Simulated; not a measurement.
What r²SCAN and CCSD(T) cost for C4H12GaN

C4H12GaN (SMILES [NH3+][GaH2-][CH]1CCC1) has 18 atoms, and is taken here as neutral and with spin multiplicity 1. A run at the CCSD(T)/def2-SVP level (162 basis functions) took 56 s, on 4 threads of an Arm Neoverse V2. Every run below took under a minute.

Neighbour distances include: Ga–N 2.19 Å, Ga–C 2.01 Å, C–C 1.55 to 1.56 Å, Ga–H 1.59 Å. Single points, run with an electronic-structure code. Each one ran with 4 threads of an Arm Neoverse V2.

Method   Basis                       Energy (hartree)  Correlation energy (hartree)  Wall time  Notes
MP2      def2-TZVPP (371 functions)  −2137.36839       −1.16480                      12 s       14 frozen orbitals
CCSD(T)  def2-SVP (162 functions)    −2136.79434       −1.07217                      56 s       14 frozen orbitals

No cost ratio is given, since the runs differ in settings.

Another geometry was used too. Neighbour distances include: Ga–N 2.17 Å, Ga–C 2.03 Å, C–C 1.53 to 1.55 Å, Ga–H 1.56 Å. Single point, computed with an electronic-structure code. Settings: def2-SVP (162 functions); no search from other starts. r²SCAN-D4 took 3.0 s on 4 threads of an Arm Neoverse V2. Result: energy −2138.68320 hartree.

The CCSD(T)/def2-SVP run was launched with:
    dft run input.yaml --threads 4 --pin off --max-ram 7830MiB --events-out events.jsonl --progress --plain --runs-dir runs

Times are wall-clock times, each measured once on a shared host, where other jobs can slow it. The program was a development build of December 2026, and later builds may differ in speed. Unless noted, its times include a search for a lower state from other starts. Results belong to these settings; their convergence is not shown here.
